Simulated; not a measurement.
# B2SiHOCl at 2 levels of theory: results, times and hardware

B2SiHOCl has 6 atoms, and is taken here as neutral and with spin multiplicity 1. A run at the r²SCAN-D4/def2-SVP level (83 basis functions) needed 2.4 s, on 1 thread of an Arm Neoverse V2.

Neighbour distances include: Si–Cl 2.08 Å, B–Si 1.91 Å, B–O 1.36 to 1.41 Å, B–B 1.55 Å. Single points, run with an electronic-structure code. Each run used 1 thread of an Arm Neoverse V2.
- r²SCAN-D4 (def2-SVP, 83 functions; no search from other starts): 2.4 s; energy −874.74878 hartree
- HF (STO-3G, 34 functions): 0.18 s; energy −863.37194 hartree

No ratio is drawn from the two times, since the runs differ in settings.

The r²SCAN-D4/def2-SVP run was launched with `dft run input.yaml --threads 1 --pin off --max-ram 2610MiB --events-out events.jsonl --progress --plain --runs-dir runs`.

Each time is the wall time of a single run on a shared host, where other jobs can slow it. The program was a development build of December 2026, and later builds may differ in speed. Unless noted, its times include a search for a lower state from other starts. The results hold for the settings shown, and need not be converged.
